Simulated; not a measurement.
# C4H6Br2HfO4 at 3 levels of theory: results, times and hardware

C4H6Br2HfO4 has 17 atoms, and is taken here as neutral and with spin multiplicity 3, which need not be its ground state. A run at the PBE0-D4/def2-TZVP level (420 basis functions) needed 10 s, on one NVIDIA H100 GPU and 2 threads of an AMD EPYC 7R13 (Zen 3). Every run below took under a minute.

Neighbour distances include: Hf–Br 2.52 Å, Hf–O 2.14 to 2.27 Å, Hf–C 2.58 to 2.59 Å, C–O 1.27 to 1.30 Å. Single points, computed with an electronic-structure code. Settings: def2-TZVP (420 functions); unrestricted; no search from other starts; density fitting; core potential. Each one ran with one NVIDIA H100 GPU and 2 threads of an AMD EPYC 7R13 (Zen 3).

| Method | Energy (hartree) | Wall time | Notes |
| --- | --- | --- | --- |
| PBE-D4 | −5652.41711 | 5.5 s | started from an earlier run |
| r²SCAN-D4 | −5653.42782 | 7.0 s | started from an earlier run |
| PBE0-D4 | −5652.54622 | 10 s |  |

No ratio to PBE-D4 is drawn for r²SCAN-D4 or PBE0-D4, because of different settings or a start from an earlier run.

The PBE0-D4 run was launched with `dft run in.yaml --threads 2 --pin off --events-out ev --progress --plain --max-ram 32768MiB --backend cuda --devices 0, --max-vram 18GiB`.

Each time is the wall time of a single run on a host shared with other jobs, which makes it rough. Other jobs may have used the GPU too. The program was a development build of December 2026, and later builds may differ in speed. The results hold for the settings shown, and need not be converged.
